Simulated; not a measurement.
# SiH2OF: results and run times by method

SiH2OF has 5 atoms, and is taken here with a charge of +1 and with spin multiplicity 1. A geometry optimisation at the PBE0/6-31G level (35 basis functions) needed 20 s, on 1 thread of an Intel Xeon at 2.7 GHz. Every run below took under a minute.

Neighbour distances at the start: Si–F 1.56 Å, Si–O 1.54 Å, Si–H 1.43 to 1.44 Å. Geometry optimisation, computed with an electronic-structure code. Settings: 6-31G (35 functions). PBE0 took 20 s on 1 thread of an Intel Xeon at 2.7 GHz. Result: energy −465.09170 hartree.

Neighbour distances at the start: Si–F 1.54 Å, Si–O 1.55 Å, Si–H 1.42 to 1.46 Å. Geometry optimisation, computed with an electronic-structure code. Settings: def2-SVP (56 functions). PBE-D4 took 7.0 s on 2 threads of an Arm Neoverse V2. Result: energy −464.85441 hartree.

The PBE0/6-31G run was launched with `dft run input.yaml --threads 1 --pin off --max-ram 2048MiB --backend cpu --events-out ev --progress --plain --runs-dir out`.

Times are wall-clock times, each measured once on a shared host, where other jobs can slow it. The program was a development build of December 2026, and later builds may differ in speed. Unless noted, its times include a search for a lower state from other starts. The results hold for the settings shown, and need not be converged.
